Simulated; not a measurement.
# How long does CCSD(T) take for C7H11?

C7H11 (SMILES CCC1=CCC[CH+]1) has 18 atoms, and is taken here with a charge of +1 and with spin multiplicity 1. A run at the CCSD(T)/def2-SVP level (153 basis functions) finished in 28 s, on 4 threads of an Arm Neoverse V2.

Neighbour distances: C–C 1.40 to 1.53 Å, C–H 1.09 to 1.11 Å. Single points, computed with an electronic-structure code. Each one ran with 4 threads of an Arm Neoverse V2.
- MP2 (def2-TZVPP, 371 functions; 7 frozen orbitals): 8.1 s; energy −272.44334 hartree, correlation energy −1.12961 hartree
- CCSD(T) (def2-SVP, 153 functions; 7 frozen orbitals): 28 s; energy −272.06243 hartree, correlation energy −1.04444 hartree

No cost ratio is given, since the runs differ in settings.

Another geometry was used too. Neighbour distances: C–C 1.39 to 1.52 Å, C–H 1.08 to 1.10 Å. Single point, computed with an electronic-structure code. Settings: def2-SVP (153 functions); no search from other starts. r²SCAN-D4 took 1.8 s on 4 threads of an Arm Neoverse V2. Result: energy −272.70417 hartree.

The CCSD(T)/def2-SVP run was launched with `dft run input.yaml --threads 4 --pin off --max-ram 7830MiB --events-out events.jsonl --progress --plain --runs-dir runs`.

Times are wall-clock times, each measured once on a host shared with other jobs, which makes it rough. The program was a development build of December 2026, and later builds may differ in speed. Unless noted, its times include a search for a lower state from other starts. Results belong to these settings; their convergence is not shown here.
